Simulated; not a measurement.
# The cost of calculations on CH9BN2Si

CH9BN2Si has 14 atoms, and is taken here as neutral and with spin multiplicity 1. A run at the CCSD(T)/def2-TZVPP level (292 basis functions) needed 3.6 min, on 4 threads of an Arm Neoverse V2.

Neighbour distances include: Si–N 1.70 to 1.89 Å, B–Si 1.95 Å, C–N 1.45 Å, B–N 1.63 Å. Single points, run with an electronic-structure code. Hardware for each run: 4 threads of an Arm Neoverse V2.

| Method | Basis | Energy (hartree) | Correlation energy (hartree) | HOMO–LUMO gap (eV) | Dipole (D) | Wall time | Notes |
| --- | --- | --- | --- | --- | --- | --- | --- |
| PBE-D4 | def2-TZVPP (292 functions) | −467.09328 | – | 4.77 | 3.51 | 2.6 s | also forces |
| r²SCAN-D4 | def2-TZVPP (292 functions) | −467.34238 | – | 5.35 | 3.54 | 5.0 s | also forces |
| PBE0-D4 | def2-TZVPP (292 functions) | −467.14434 | – | 6.72 | – | 3.0 s |  |
| ωB97M-V | def2-TZVPP (292 functions) | −467.36207 | – | 10.39 | 3.48 | 12 s | also forces |
| ωB97X-V | def2-TZVPP (292 functions) | −467.37572 | – | 10.93 | – | 8.5 s |  |
| B2PLYP | def2-TZVPP (292 functions) | −467.19410 | – | – | – | 6.0 s | 9 frozen orbitals |
| MP2 | def2-QZVPP (568 functions) | −466.63992 | −0.90463 | – | – | 26 s | 9 frozen orbitals |
| CCSD(T) | def2-TZVPP (292 functions) | −466.65204 | −0.93446 | – | – | 3.6 min | 9 frozen orbitals |

On like hardware and at like settings, r²SCAN-D4/def2-TZVPP took about 1.9 times as long as PBE-D4/def2-TZVPP, and ωB97M-V/def2-TZVPP about 4.5 times. No ratio to PBE-D4/def2-TZVPP is drawn for the other higher levels, since the runs differ in settings.

The CCSD(T)/def2-TZVPP run was launched with `dft run in.yaml --threads 4 --pin off --events-out ev --progress --plain --max-ram 10444MiB`.

Times are wall-clock times, each measured once on a shared host, where other jobs can slow it. The times of the program are those of a development build of December 2026. Unless noted, its times include a search for a lower state from other starts. Results belong to these settings; their convergence is not shown here.
